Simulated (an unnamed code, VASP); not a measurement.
# NaNbI6 at 2 levels of theory: results, times and hardware

The system is a crystal of composition NaNbI6. A relaxation of cell and atoms at the r²SCAN+rVV10 level (8 atoms, 4×4×4 k mesh) finished in 1.8 min in the unnamed code, on 4 threads of an Arm Neoverse V1.

Starting cell: 8 atoms, space group R-3m, edges of 6.910 Å, angles of 100.1°, 39.06 Å³ per atom. Relaxation of cell and atoms, run with the unnamed code. Settings: plane waves to 500 eV with PAW; a 4×4×4 k mesh; no spin polarisation. r²SCAN+rVV10 took 1.8 min on 4 threads of an Arm Neoverse V1. Result: relaxed volume 40.64 Å³/atom, gap 0.39 eV.

The cell is the same as at the start above. Single point with forces and stress, run with VASP 6.6.1. Settings: plane waves to 500 eV with PAW (I, Na_pv, Nb_sv); a 4×4×4 k mesh; no spin polarisation; PBEsol. Result: gap 0.09 eV, pressure 0.0 GPa.

The r²SCAN+rVV10 run was launched with `dft run input.yaml --threads 4 --pin off --max-ram 4608MiB --backend cpu --events-out ev --progress --plain --runs-dir out`.

Times are wall-clock times, each measured once on a host shared with other jobs, which makes it rough. The unnamed code was a development build of December 2026, and later builds may differ in speed. Gaps are read on the k mesh, which can miss the band edges. The results hold for the settings shown, and need not be converged.
